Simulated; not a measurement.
# Timings for CH7BInN: HF and r²SCAN

CH7BInN has 11 atoms, and is taken here as neutral and with spin multiplicity 1. A run at the r²SCAN-D4/def2-SVP level (103 basis functions) finished in 1.7 s, on 2 threads of an Arm Neoverse V2. Every run below took under ten seconds.

Neighbour distances include: In–N 2.17 Å, B–N 1.38 Å, N–H 1.01 Å, C–H 1.08 to 1.09 Å. No bond of normal length joins CH4 and InBNH3, which come within 2.88 Å. Single points, computed with an electronic-structure code. Each one ran with 2 threads of an Arm Neoverse V2.

| Method | Basis | Energy (hartree) | Wall time | Notes |
| --- | --- | --- | --- | --- |
| r²SCAN-D4 | def2-SVP (103 functions) | −311.99528 | 1.7 s | no search from other starts; core potential |
| HF | STO-3G (49 functions) | −5802.48197 | 0.34 s |  |

No ratio is drawn from the two times, since the runs differ in settings.

The r²SCAN-D4/def2-SVP run was launched with `dft run input.yaml --threads 2 --pin off --max-ram 4350MiB --events-out events.jsonl --progress --plain --runs-dir runs`.

Times are wall-clock times, each measured once on a host shared with other jobs, which makes it rough. The program was a development build of December 2026, and later builds may differ in speed. Unless noted, its times include a search for a lower state from other starts. Results belong to these settings; their convergence is not shown here.
